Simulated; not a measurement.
# Timings for C3H8GeO: r²SCAN and PBE0

C3H8GeO (SMILES COC=[CH][GeH3]) has 13 atoms, and is taken here as neutral and with spin multiplicity 3, which need not be its ground state. A run at the PBE0/def2-SVPD level (185 basis functions) took 8.4 s, on 2 threads of an Intel Xeon 6975P-C (Granite Rapids). Every run below took under ten seconds.

Neighbour distances include: Ge–C 1.94 Å, C–O 1.35 to 1.41 Å, C–C 1.35 Å, Ge–H 1.54 to 1.55 Å. Single point, run with an electronic-structure code. Settings: def2-SVPD (185 functions); unrestricted. PBE0 took 8.4 s on 2 threads of an Intel Xeon 6975P-C (Granite Rapids). Result: energy −2270.28018 hartree.

Another geometry was used too. Neighbour distances include: Ge–C 1.93 Å, C–O 1.35 to 1.41 Å, C–C 1.33 Å, Ge–H 1.49 to 1.50 Å. Single point, computed with an electronic-structure code. Settings: def2-SVP (128 functions); unrestricted; no search from other starts. r²SCAN-D4 took 4.2 s on 2 threads of an Intel Xeon 6975P-C (Granite Rapids). Result: energy −2270.63119 hartree.

The PBE0/def2-SVPD run was launched with `dft run input.yaml --threads 2 --pin off --max-ram 5220MiB --events-out events.jsonl --progress --plain --runs-dir runs`.

Times are wall-clock times, each measured once on a shared host, where other jobs can slow it. The program was a development build of December 2026, and later builds may differ in speed. Unless noted, its times include a search for a lower state from other starts. The results hold for the settings shown, and need not be converged.
